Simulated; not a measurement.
# GeH3SO at 6 levels of theory: results, times and hardware

GeH3SO has 6 atoms, and is taken here with a charge of −1 and with spin multiplicity 1. A run at the CCSD(T)/def2-TZVPPD level (196 basis functions) needed 1.9 min, on 2 threads of an Arm Neoverse V1. Every run below took under five minutes.

Neighbour distances: Ge–S 2.34 Å, Ge–O 1.68 Å, Ge–H 1.57 Å, S–H 1.34 Å. Single points, run with an electronic-structure code. Settings: def2-TZVPPD (196 functions). Each one ran with 2 threads of an Arm Neoverse V1.
- PBE-D4: 2.7 s; energy −2551.78347 hartree
- r²SCAN-D4: 6.5 s; energy −2552.27209 hartree
- B3LYP-D4: 4.8 s; energy −2552.41972 hartree
- PBE0-D4: 4.1 s; energy −2551.86169 hartree, HOMO–LUMO gap 5.16 eV
- ωB97M-V: 14 s; energy −2552.17517 hartree
- CCSD(T) (15 frozen orbitals): 1.9 min; energy −2550.35053 hartree, correlation energy −0.75549 hartree

With matching settings and hardware, r²SCAN-D4 took about 2.4 times as long as PBE-D4, ωB97M-V about 5.1 times and CCSD(T) about 43 times.

The CCSD(T) run was launched with `dft run in.yaml --threads 2 --pin off --events-out ev --progress --plain --max-ram 4352MiB`.

Times are wall-clock times, each measured once on a shared host, where other jobs can slow it. The program was a development build of December 2026, and later builds may differ in speed. Unless noted, its times include a search for a lower state from other starts. Results belong to these settings; their convergence is not shown here.
